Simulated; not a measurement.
# C5H4N2OS: results and run times by method

C5H4N2OS (SMILES C=Nc1nc(C=O)cs1) has 13 atoms, and is taken here as neutral and with spin multiplicity 1. A run at the CCSD(T)/def2-SVP level (150 basis functions) took 42 s, on 4 threads of an Arm Neoverse V2. Every run below took under a minute.

Neighbour distances include: C–S 1.71 to 1.76 Å, C–O 1.21 Å, C–N 1.28 to 1.38 Å, C–C 1.38 to 1.48 Å. Single points, computed with an electronic-structure code. Hardware for each run: 4 threads of an Arm Neoverse V2.
- MP2 (def2-TZVPP, 346 functions; 13 frozen orbitals): 12 s; energy −774.63885 hartree, correlation energy −1.57138 hartree
- CCSD(T) (def2-SVP, 150 functions; 13 frozen orbitals): 42 s; energy −773.86404 hartree, correlation energy −1.36852 hartree

No ratio is drawn from the two times, since the runs differ in settings.

Another geometry was used too. Neighbour distances include: C–S 1.70 to 1.78 Å, C–O 1.20 Å, C–N 1.27 to 1.36 Å, C–C 1.38 to 1.46 Å. Single point, run with an electronic-structure code. Settings: def2-SVP (150 functions); no search from other starts. r²SCAN-D4 took 2.0 s on 4 threads of an Arm Neoverse V2. Result: energy −775.17908 hartree.

The CCSD(T)/def2-SVP run was launched with `dft run input.yaml --threads 4 --pin off --max-ram 7830MiB --events-out events.jsonl --progress --plain --runs-dir runs`.

Each time is the wall time of a single run on a shared host, where other jobs can slow it. The times of the program are those of a development build of December 2026. Unless noted, its times include a search for a lower state from other starts. Results belong to these settings; their convergence is not shown here.
